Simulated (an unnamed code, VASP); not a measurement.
Cd2C: results and run times by method

The system is a crystal of composition Cd2C.

Starting cell: 3 atoms, space group Fm-3m, edges of 4.251 Å, angles of 60°, 18.10 Å³ per atom. Relaxations of cell and atoms, computed with VASP 6.6.1. Settings: plane waves to 600 eV with PAW (C, Cd); a 10×10×10 k mesh; no spin polarisation.

Method  Relaxed volume (Å³/atom)  Gap (eV)  Wall time  Hardware
PBE     17.12                     none      1.8 min    1 MPI rank, Intel Xeon Platinum 8259CL (Cascade Lake)
revPBE  17.58                     none      65 s       1 MPI rank, AMD EPYC 9R45 (Zen 5)

No cost ratio is given, since the runs differ in hardware.

Another cell: 3 atoms, space group Fm-3m, edges of 4.103 Å, angles of 60°, 16.28 Å³ per atom. Single point with forces and stress, run with the unnamed code. Settings: plane waves to 500 eV with PAW; a 5×5×5 k mesh; no spin polarisation; r²SCAN on 1 thread of an Arm Neoverse V1. Result: no gap, pressure 1.4 GPa.

The r²SCAN run was launched with:
    dft run input.yaml --threads 1 --pin off --max-ram 2560MiB --backend cpu --events-out ev --progress --plain --runs-dir out

Times are wall-clock times, each measured once on a host shared with other jobs, which makes it rough. The unnamed code was a development build of December 2026. The results hold for the settings shown, and need not be converged.
